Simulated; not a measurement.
# AlGeHBrF at 2 levels of theory: results, times and hardware

AlGeHBrF has 5 atoms, and is taken here with a charge of +1 and with spin multiplicity 2. A run at the r²SCAN-D4/def2-SVP level (101 basis functions) needed 2.6 s, on 2 threads of an Intel Xeon Platinum 8375C (Ice Lake). Every run below took under ten seconds.

Neighbour distances: Al–Br 2.28 Å, Al–Ge 2.79 Å, Ge–F 1.76 Å, Al–H 1.54 Å. Single points, run with an electronic-structure code. Settings: unrestricted. Hardware for each run: 2 threads of an Intel Xeon Platinum 8375C (Ice Lake).

| Method | Basis | Energy (hartree) | Wall time | Notes |
| --- | --- | --- | --- | --- |
| r²SCAN-D4 | def2-SVP (101 functions) | −4993.00394 | 2.6 s | no search from other starts |
| HF | STO-3G (51 functions) | −4933.90792 | 0.89 s |  |

No ratio is drawn from the two times, since the runs differ in settings.

The r²SCAN-D4/def2-SVP run was launched with `dft run input.yaml --threads 2 --pin off --max-ram 4350MiB --events-out events.jsonl --progress --plain --runs-dir runs`.

Times are wall-clock times, each measured once on a host shared with other jobs, which makes it rough. The program was a development build of December 2026, and later builds may differ in speed. Unless noted, its times include a search for a lower state from other starts. The results hold for the settings shown, and need not be converged.
